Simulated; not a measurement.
# Timings for Pd5Au: PBE, MP2 and more

Pd5Au has 6 atoms, and is taken here with a charge of −1 and with spin multiplicity 1. A run at the MP2/def2-TZVPD level (243 basis functions) needed 59 s, on 4 threads of an Arm Neoverse V2, building on an earlier run. Every run below took under five minutes.

Neighbour distances: Pd–Au 2.68 to 2.69 Å, Pd–Pd 2.57 to 2.85 Å. Single points, run with an electronic-structure code. Settings: def2-TZVPD (243 functions); no search from other starts; core potential; started from an earlier run. Hardware for each run: 4 threads of an Arm Neoverse V2.

| Method | Energy (hartree) | Correlation energy (hartree) | HOMO–LUMO gap (eV) | Wall time | Notes |
| --- | --- | --- | --- | --- | --- |
| PBE-D4 | −775.68062 | – | – | 8.5 s | also forces |
| r²SCAN-D4 | −775.77574 | – | – | 19 s |  |
| BHLYP-D4 | −774.68285 | – | 2.73 | 34 s |  |
| PBE0-D4 | −775.39227 | – | 1.39 | 23 s |  |
| r²SCANh-D4 | −775.62363 | – | 0.56 | 21 s |  |
| PBE-QIDH | −774.53783 | – | – | 26 s | no frozen orbitals |
| MP2 | −772.98345 | −3.03201 | – | 59 s | no frozen orbitals |

No ratio to PBE-D4 is drawn for the higher levels, since the runs differ in settings.

The MP2 run was launched with `dft run in.yaml --threads 4 --pin off --events-out ev --progress --plain --max-ram 4787MiB`.

Each time is the wall time of a single run on a shared host, where other jobs can slow it. The program was a development build of December 2026, and later builds may differ in speed. The results hold for the settings shown, and need not be converged.
